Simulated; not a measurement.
# Timings for AlSi2HBrCl: HF and r²SCAN

AlSi2HBrCl (SMILES [SiH]#[Si][Al]([Cl])[Br]) has 6 atoms, and is taken here as neutral and with spin multiplicity 1. A run at the r²SCAN-D4/def2-SVP level (109 basis functions) finished in 1.5 s, on 2 threads of an Intel Xeon Platinum 8375C (Ice Lake). Every run below took under ten seconds.

Neighbour distances include: Al–Br 2.33 Å, Al–Cl 2.05 Å, Si–Si 2.21 Å, Al–Si 2.40 Å. Single points, run with an electronic-structure code. Hardware for each run: 2 threads of an Intel Xeon Platinum 8375C (Ice Lake).

| Method | Basis | Energy (hartree) | HOMO–LUMO gap (eV) | Wall time | Notes |
| --- | --- | --- | --- | --- | --- |
| r²SCAN-D4 | def2-SVP (109 functions) | −3855.58414 | 1.38 | 1.5 s | no search from other starts |
| HF | STO-3G (55 functions) | −3810.03829 | – | 0.54 s |  |

No ratio is drawn from the two times, since the runs differ in settings.

The r²SCAN-D4/def2-SVP run was launched with `dft run input.yaml --threads 2 --pin off --max-ram 4350MiB --events-out events.jsonl --progress --plain --runs-dir runs`.

Each time is the wall time of a single run on a shared host, where other jobs can slow it. The times of the program are those of a development build of December 2026. Unless noted, its times include a search for a lower state from other starts. The results hold for the settings shown, and need not be converged.
